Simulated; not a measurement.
# C2H4F2O2 at 8 levels of theory: results, times and hardware

C2H4F2O2 (SMILES OCC(O)(F)F) has 10 atoms, and is taken here as neutral and with spin multiplicity 1. A run at the CCSD(T)/def2-TZVPP level (242 basis functions) finished in 58 s, on 4 threads of an AMD EPYC 9R45 (Zen 5). Every run below took under a minute.

Neighbour distances include: C–F 1.36 Å, C–O 1.36 to 1.40 Å, C–C 1.51 Å, O–H 0.96 Å. Single points, computed with an electronic-structure code. Each run used 4 threads of an AMD EPYC 9R45 (Zen 5).

| Method | Basis | Energy (hartree) | Correlation energy (hartree) | HOMO–LUMO gap (eV) | Dipole (D) | Wall time | Notes |
| --- | --- | --- | --- | --- | --- | --- | --- |
| PBE-D4 | def2-TZVPP (242 functions) | −428.51369 | – | 6.55 | 1.72 | 0.85 s | also forces |
| r²SCAN-D4 | def2-TZVPP (242 functions) | −428.75554 | – | 7.68 | 1.75 | 1.4 s | also forces |
| B3LYP-D4 | def2-TZVPP (242 functions) | −428.96171 | – | 8.55 | 1.75 | 1.4 s | also forces |
| PBE0-D4 | def2-TZVPP (242 functions) | −428.51843 | – | 9.21 | – | 0.95 s |  |
| ωB97X-V | def2-TZVPP (242 functions) | −428.81511 | – | 13.68 | – | 2.2 s |  |
| B2PLYP | def2-TZVPP (242 functions) | −428.68117 | – | – | – | 1.7 s | 6 frozen orbitals |
| MP2 | def2-QZVPP (462 functions) | −428.29946 | −1.41375 | – | – | 7.0 s | 6 frozen orbitals |
| CCSD(T) | def2-TZVPP (242 functions) | −428.23418 | −1.36734 | – | – | 58 s | 6 frozen orbitals |

At the same numerical settings on the same kind of machine, B2PLYP/def2-TZVPP took about 0.77 times as long as ωB97X-V/def2-TZVPP, and CCSD(T)/def2-TZVPP about 26 times. A ratio under one can come from fewer iterations or a quieter host. No ratio to ωB97X-V/def2-TZVPP is drawn for MP2/def2-QZVPP, since the runs differ in settings.

The CCSD(T)/def2-TZVPP run was launched with `dft run in.yaml --threads 4 --pin off --events-out ev --progress --plain --max-ram 10444MiB`.

Times are wall-clock times, each measured once on a shared host, where other jobs can slow it. The program was a development build of December 2026, and later builds may differ in speed. Unless noted, its times include a search for a lower state from other starts. Results belong to these settings; their convergence is not shown here.
